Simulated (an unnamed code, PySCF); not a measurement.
# The cost of calculations on P2H3

P2H3 has 5 atoms, and is taken here with a charge of +1 and with spin multiplicity 1. A run at the CCSDT(Q)/cc-pVDZ level (51 basis functions) needed 45 s in the unnamed code, on 1 thread of an Intel Xeon at 2.5 GHz.

Neighbour distances: P–P 2.17 Å, P–H 1.42 Å. Single points, run with the unnamed code. Settings: cc-pVDZ (51 functions). Each one ran with 1 thread of an Intel Xeon at 2.5 GHz.

| Method | Energy (hartree) | Correlation energy (hartree) | Wall time | Notes |
| --- | --- | --- | --- | --- |
| PBE | −683.83431 | – | 5.5 s | unrestricted |
| r²SCAN | −684.09487 | – | 14 s | unrestricted; also forces |
| HF | −682.89821 | – | 6.0 s | unrestricted |
| B3LYP | −684.19180 | – | 6.5 s | unrestricted |
| r²SCANh | −684.08973 | – | 12 s | unrestricted |
| ωB97X-V | −684.03504 | – | 22 s | unrestricted |
| B2PLYP | −683.88114 | – | 13 s | 10 frozen orbitals; unrestricted |
| RPA@PBE | −683.30463 | −0.44321 | 6.0 s | 10 frozen orbitals; unrestricted |
| CCSD(T) | −683.17157 | −0.28200 | 7.0 s | 10 frozen orbitals |
| CCSDT(Q) | −683.17438 | −0.28481 | 45 s | 10 frozen orbitals |

No ratio to PBE is drawn for the higher levels, because of different settings or searches for a lower state. ⟨S²⟩ of the unrestricted determinant reaches 0.68, against 0.00 for a pure spin state. CCSDT(Q) lies 2.81 millihartree below CCSD(T). A busy host probably lengthened the runs of PBE and HF.

Another geometry was used too. Neighbour distances: P–P 2.00 Å, P–H 1.41 to 1.43 Å. Single points, run with PySCF 2.14.0 (with in-house routines). Hardware for each run: 1 thread of an AMD EPYC 7B13 (Zen 3).

| Method | Basis | Energy (hartree) | Correlation energy (hartree) | HOMO–LUMO gap (eV) | Notes |
| --- | --- | --- | --- | --- | --- |
| HF | ma-def2-TZVP (100 functions) | −682.93359 | – | 10.46 | density fitting |
| ωB97X-D3(BJ) | def2-TZVP (92 functions) | −684.22994 | – | 9.42 | density fitting |
| MP2 | ma-def2-TZVP (100 functions) | −683.21154 | −0.27790 | – | 10 frozen orbitals |
| CCSD(T) | ma-def2-TZVP (100 functions) | −683.26772 | −0.33409 | – | 10 frozen orbitals |

No ratio to HF/ma-def2-TZVP is drawn for ωB97X-D3(BJ)/def2-TZVP, MP2/ma-def2-TZVP or CCSD(T)/ma-def2-TZVP, since the runs differ in settings. MP2/ma-def2-TZVP gives 83 % of the correlation energy of CCSD(T)/ma-def2-TZVP.

The CCSDT(Q)/cc-pVDZ run was launched with `dft run in.yaml --threads 1 --pin off --events-out ev --progress --plain --max-ram 2393MiB`.

Times are wall-clock times, each measured once on a shared host, where other jobs can slow it. The times of the unnamed code are those of a development build of December 2026. Unless noted, its times include a search for a lower state from other starts. The results hold for the settings shown, and need not be converged.
